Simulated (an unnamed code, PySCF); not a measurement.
# What r²SCAN and CCSD(T) cost for C2HClN2S

C2HClN2S (SMILES Clc1cnsn1) has 7 atoms, and is taken here as neutral and with spin multiplicity 1. A run at the CCSD(T)/def2-SVP level (97 basis functions) finished in 5.1 s in the unnamed code, on 2 threads of an Intel Xeon Platinum 8488C (Sapphire Rapids).

Neighbour distances include: C–Cl 1.73 Å, N–S 1.66 Å, C–N 1.31 Å, C–C 1.44 Å. Single points, computed with the unnamed code. Each one ran with 2 threads of an Intel Xeon Platinum 8488C (Sapphire Rapids).

| Method | Basis | Energy (hartree) | Correlation energy (hartree) | Wall time | Notes |
| --- | --- | --- | --- | --- | --- |
| MP2 | def2-TZVPP (222 functions) | −1043.37500 | −1.07291 | 5.1 s | 14 frozen orbitals |
| CCSD(T) | def2-SVP (97 functions) | −1042.68615 | −0.91122 | 5.1 s | 14 frozen orbitals |

No ratio is drawn from the two times, since the runs differ in settings.

Another geometry was used too. Neighbour distances include: C–Cl 1.70 Å, N–S 1.62 Å, C–N 1.31 Å, C–C 1.42 Å. TDDFT calculation with polarisability, computed with PySCF 2.14.0 (with in-house routines). Settings: def2-SVPD (142 functions); density fitting; PBE0 (6 singlets and 2 triplets). Result: lowest singlet excitation 5.03 eV, HOMO–LUMO gap 6.00 eV.

Neighbour distances include: C–Cl 1.70 Å, N–S 1.62 Å, C–N 1.31 Å, C–C 1.42 Å. Single point, run with the unnamed code. Settings: def2-SVP (97 functions); no search from other starts. r²SCAN-D4 took 1.1 s on 2 threads of an Intel Xeon Platinum 8488C (Sapphire Rapids). Result: energy −1044.11683 hartree.

The CCSD(T)/def2-SVP run was launched with `dft run input.yaml --threads 2 --pin off --max-ram 4350MiB --events-out events.jsonl --progress --plain --runs-dir runs`.

Times are wall-clock times, each measured once on a host shared with other jobs, which makes it rough. The times of the unnamed code are those of a development build of December 2026. Unless noted, its times include a search for a lower state from other starts. Results belong to these settings; their convergence is not shown here.
